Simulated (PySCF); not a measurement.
# TaNH2Br4 at 9 levels of theory: results, times and hardware

TaNH2Br4 has 8 atoms, and is taken here as neutral and with spin multiplicity 1. A run at the CCSD(T)/def2-SVP level (184 basis functions) needed 5.2 min in PySCF, on 4 threads of an Arm Neoverse V2. Every run below took under ten minutes.

Neighbour distances: Ta–Br 2.45 to 2.49 Å, Ta–N 1.95 Å, N–H 1.01 Å. Single points, computed with PySCF 2.14.0. Settings: def2-TZVPP (307 functions); density fitting; core potential. Each run used 2 threads of an AMD EPYC 9R45 (Zen 5).

| Method | Energy (hartree) | HOMO–LUMO gap (eV) | Dipole (D) | Wall time | Notes |
| --- | --- | --- | --- | --- | --- |
| PBE-D4 | −10408.35793 | 2.80 | 2.11 | 33 s |  |
| SVWN5 | −10395.21309 | 2.74 | 2.16 | 27 s |  |
| r²SCAN-D4 | −10409.87565 | 3.17 | 2.19 | 42 s |  |
| B3LYP-D4 | −10410.06621 | 4.25 | 2.14 | 21 s |  |
| PBE0-D4 | −10408.66538 | 4.67 | 2.16 | 21 s |  |
| ωB97M-V | −10409.23542 | 8.71 | 2.21 | 77 s |  |
| PBE-QIDH | −10407.15463 | – | – | 21 s | 57 frozen orbitals |

At the same numerical settings on the same kind of machine, r²SCAN-D4 took about 1.3 times as long as PBE-D4, ωB97M-V about 2.3 times and PBE-QIDH about 0.63 times. A ratio under one can come from fewer iterations or a quieter host.

Neighbour distances: Ta–Br 2.45 to 2.49 Å, Ta–N 1.95 Å, N–H 1.01 Å. Single points, computed with PySCF 2.14.0. Settings: density fitting; core potential. Each run used 4 threads of an Arm Neoverse V2.

| Method | Basis | Energy (hartree) | Correlation energy (hartree) | Wall time | Notes |
| --- | --- | --- | --- | --- | --- |
| MP2 | def2-TZVPP (307 functions) | −10403.23031 | −1.25143 | 27 s | 58 frozen orbitals |
| CCSD(T) | def2-SVP (184 functions) | −10401.61934 | −1.00268 | 5.2 min | 58 frozen orbitals |

No ratio is drawn from the two times, since the runs differ in settings.

The CCSD(T)/def2-SVP run was launched with `python input.py`.

Each time is the wall time of a single run on a shared host, where other jobs can slow it. Results belong to these settings; their convergence is not shown here.
